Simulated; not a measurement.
# The cost of calculations on CeNiC2

The system is a crystal of composition CeNiC2. A run at the r²SCAN level (4 atoms, 7×7×7 k mesh) took 3.3 min, on 4 threads of an Arm Neoverse V2. Every run below took under five minutes.

Cell: 4 atoms, space group Amm2, edges of 3.863, 3.776 and 3.776 Å, angles of 73.3°, 90° and 90°, 13.19 Å³ per atom. Single points with forces, stress and bands on a path, computed with an electronic-structure code. Settings: all-electron LAPW; a 7×7×7 k mesh; spin-polarised. Each run used 4 threads of an Arm Neoverse V2.
- LDA: 2.0 min; no gap, pressure −10.3 GPa, net moment 0.50 μB
- PBEsol: 1.8 min; no gap, pressure −6.3 GPa, net moment 0.53 μB
- r²SCAN: 3.3 min; no gap, pressure 0.2 GPa, net moment 0.86 μB

No ratio to LDA is drawn for r²SCAN, because of possibly different states.

The r²SCAN run was launched with `dft run input.yaml --threads 4 --pin off --max-ram 12288MiB --backend cpu --events-out ev --progress --plain --runs-dir out`.

Each time is the wall time of a single run on a shared host, where other jobs can slow it. The times of the program are those of a development build of December 2026. With spin, its times can include a search for a lower state. Some runs may not have reached the lowest state. Results belong to these settings; their convergence is not shown here.
